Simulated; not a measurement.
# Timings for CH5AsO: B2GP-PLYP and HSE06

CH5AsO has 8 atoms, and is taken here with a charge of +1 and with spin multiplicity 2. A run at the HSE06/aug-pcseg-2 level (266 basis functions) needed 77 s, on 2 threads of an Arm Neoverse V1.

Neighbour distances include: C–As 2.00 Å, C–O 1.40 Å, As–H 1.53 Å, O–H 0.96 Å. Single points, run with an electronic-structure code. Settings: unrestricted. Each one ran with 2 threads of an Arm Neoverse V1.

| Method | Basis | Energy (hartree) | Wall time | Notes |
| --- | --- | --- | --- | --- |
| HSE06 | aug-pcseg-2 (266 functions) | −2351.52729 | 77 s | also forces |
| B2GP-PLYP | cc-pVDZ (80 functions) | −2351.10515 | 6.5 s | 11 frozen orbitals |

No ratio is drawn from the two times, since the runs differ in settings.

The HSE06/aug-pcseg-2 run was launched with `dft run in.yaml --threads 2 --pin off --events-out ev --progress --plain --max-ram 4352MiB`.

Times are wall-clock times, each measured once on a shared host, where other jobs can slow it. The program was a development build of December 2026, and later builds may differ in speed. Unless noted, its times include a search for a lower state from other starts. The results hold for the settings shown, and need not be converged.
